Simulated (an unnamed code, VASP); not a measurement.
What r²SCAN cost for Ca2TiO4

The system is a crystal of composition Ca2TiO4. A relaxation of cell and atoms at the r²SCAN+rVV10 level (7 atoms, 4×8×4 k mesh) finished in 86 s in the unnamed code, on 4 threads of an Arm Neoverse V1.

Starting cell: 7 atoms, space group Pmm2, edges of 5.714, 3.065 and 5.523 Å, angles of 90°, 13.82 Å³ per atom. Relaxation of cell and atoms, run with the unnamed code. Further output: fields on a grid. Settings: plane waves to 500 eV with PAW; a 4×8×4 k mesh; no spin polarisation. r²SCAN+rVV10 took 86 s on 4 threads of an Arm Neoverse V1. Result: relaxed volume 13.91 Å³/atom, gap 2.50 eV.

The cell is the same as at the start above. Single point with forces and stress, run with VASP 6.6.1. Settings: plane waves to 600 eV with PAW (Ca_sv, O, Ti_sv); a 4×8×4 k mesh; no spin polarisation; PBEsol. Result: gap 2.08 eV, pressure 0.6 GPa, largest force 0.045 eV/Å.

The r²SCAN+rVV10 run was launched with:
    dft run input.yaml --threads 4 --pin off --max-ram 4608MiB --backend cpu --events-out ev --progress --plain --runs-dir out

Each time is the wall time of a single run on a host shared with other jobs, which makes it rough. The times of the unnamed code are those of a development build of December 2026. Gaps are read on the k mesh, which can miss the band edges. The results hold for the settings shown, and need not be converged.
